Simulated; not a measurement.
# Timings for AlSi2H3Cl2: HF and r²SCAN

AlSi2H3Cl2 (SMILES [SiH2]=[Si+][AlH-]([Cl])[Cl]) has 8 atoms, and is taken here as neutral and with spin multiplicity 3, which need not be its ground state. A run at the r²SCAN-D4/def2-SVP level (105 basis functions) finished in 4.2 s, on 2 threads of an Intel Xeon Platinum 8259CL (Cascade Lake). Every run below took under ten seconds.

Neighbour distances include: Al–Cl 2.06 Å, Si–Si 2.23 Å, Al–Si 2.51 Å, Si–H 1.48 to 1.49 Å. Single points, computed with an electronic-structure code. Settings: unrestricted. Each one ran with 2 threads of an Intel Xeon Platinum 8259CL (Cascade Lake).
- r²SCAN-D4 (def2-SVP, 105 functions; no search from other starts): 4.2 s; energy −1742.95624 hartree
- HF (STO-3G, 48 functions): 0.66 s; energy −1721.18995 hartree

No cost ratio is given, since the runs differ in settings.

The r²SCAN-D4/def2-SVP run was launched with `dft run input.yaml --threads 2 --pin off --max-ram 4350MiB --events-out events.jsonl --progress --plain --runs-dir runs`.

Each time is the wall time of a single run on a shared host, where other jobs can slow it. The times of the program are those of a development build of December 2026. Unless noted, its times include a search for a lower state from other starts. The results hold for the settings shown, and need not be converged.
